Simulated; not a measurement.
# What LDA and CCSD(T) cost for CH5B2NO

CH5B2NO has 10 atoms, and is taken here as neutral and with spin multiplicity 1. A run at the CCSD(T)/def2-TZVPP level (225 basis functions) needed 2.2 min, on 2 threads of an Intel Xeon 6975P-C (Granite Rapids). Every run below took under five minutes.

Neighbour distances include: C–O 1.37 Å, C–N 1.33 Å, B–O 1.41 Å, B–C 1.53 to 1.82 Å. Single points, computed with an electronic-structure code. Hardware for each run: 2 threads of an Intel Xeon 6975P-C (Granite Rapids).

| Method | Basis | Energy (hartree) | Correlation energy (hartree) | HOMO–LUMO gap (eV) | Dipole (D) | Wall time | Notes |
| --- | --- | --- | --- | --- | --- | --- | --- |
| LDA | def2-TZVPP (225 functions) | −218.95100 | – | 4.27 | – | 2.0 s |  |
| revPBE-D4 | def2-TZVPP (225 functions) | −220.82183 | – | 4.39 | – | 3.0 s |  |
| B97M-V | def2-TZVPP (225 functions) | −220.85667 | – | 4.90 | – | 8.5 s |  |
| r²SCAN-D4 | def2-TZVPP (225 functions) | −220.74117 | – | 4.83 | 3.73 | 6.0 s | also forces |
| HSE06-D4 | def2-TZVPP (225 functions) | −220.59382 | – | 5.68 | – | 3.2 s |  |
| PBE0-D4 | def2-TZVPP (225 functions) | −220.60626 | – | 6.46 | – | 2.7 s |  |
| r²SCANh-D4 | def2-TZVPP (225 functions) | −220.72947 | – | 5.60 | – | 4.0 s |  |
| B2PLYP | def2-TZVPP (225 functions) | −220.67866 | – | – | – | 6.5 s | 5 frozen orbitals |
| MP2 | def2-QZVPP (435 functions) | −220.39691 | −0.87005 | – | – | 31 s | 5 frozen orbitals |
| RPA@PBE | def2-TZVPP (225 functions) | −220.78125 | −1.31946 | – | – | 6.5 s | 5 frozen orbitals |
| CCSD(T) | def2-TZVPP (225 functions) | −220.39570 | −0.87907 | – | – | 2.2 min | 5 frozen orbitals |

With matching settings and hardware, B2PLYP/def2-TZVPP took about 3.3 times as long as LDA/def2-TZVPP, RPA@PBE/def2-TZVPP about 3.3 times and CCSD(T)/def2-TZVPP about 66 times. No ratio to LDA/def2-TZVPP is drawn for r²SCAN-D4/def2-TZVPP or MP2/def2-QZVPP, since the runs differ in settings.

The CCSD(T)/def2-TZVPP run was launched with `dft run in.yaml --threads 2 --pin off --events-out ev --progress --plain --max-ram 4352MiB`.

Each time is the wall time of a single run on a shared host, where other jobs can slow it. The program was a development build of December 2026, and later builds may differ in speed. Unless noted, its times include a search for a lower state from other starts. The results hold for the settings shown, and need not be converged.
